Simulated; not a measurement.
BSiH3OF at 6 levels of theory: results, times and hardware

BSiH3OF has 7 atoms, and is taken here with a charge of −1 and with spin multiplicity 1. A run at the CCSD(T)/def2-TZVPPD level (216 basis functions) needed 1.9 min, on 2 threads of an Arm Neoverse V2.

Neighbour distances include: Si–F 1.65 Å, B–Si 2.07 Å, B–O 1.27 Å, Si–H 1.51 Å. Single points, computed with an electronic-structure code. Settings: def2-TZVPPD (216 functions). Each one ran with 2 threads of an Arm Neoverse V2.

Method     Energy (hartree)  Correlation energy (hartree)  HOMO–LUMO gap (eV)  Wall time  Notes
PBE-D4     −491.08226        –                             –                   2.9 s
r²SCAN-D4  −491.32109        –                             –                   5.5 s
B3LYP-D4   −491.48453        –                             –                   4.6 s
PBE0-D4    −491.10824        –                             4.45                4.0 s
ωB97M-V    −491.36025        –                             –                   13 s
CCSD(T)    −490.65211        −0.78547                      –                   1.9 min    8 frozen orbitals

With matching settings and hardware, r²SCAN-D4 took about 1.9 times as long as PBE-D4, ωB97M-V about 4.3 times and CCSD(T) about 39 times.

The CCSD(T) run was launched with:
    dft run in.yaml --threads 2 --pin off --events-out ev --progress --plain --max-ram 4352MiB

Times are wall-clock times, each measured once on a host shared with other jobs, which makes it rough. The times of the program are those of a development build of December 2026. Unless noted, its times include a search for a lower state from other starts. Results belong to these settings; their convergence is not shown here.
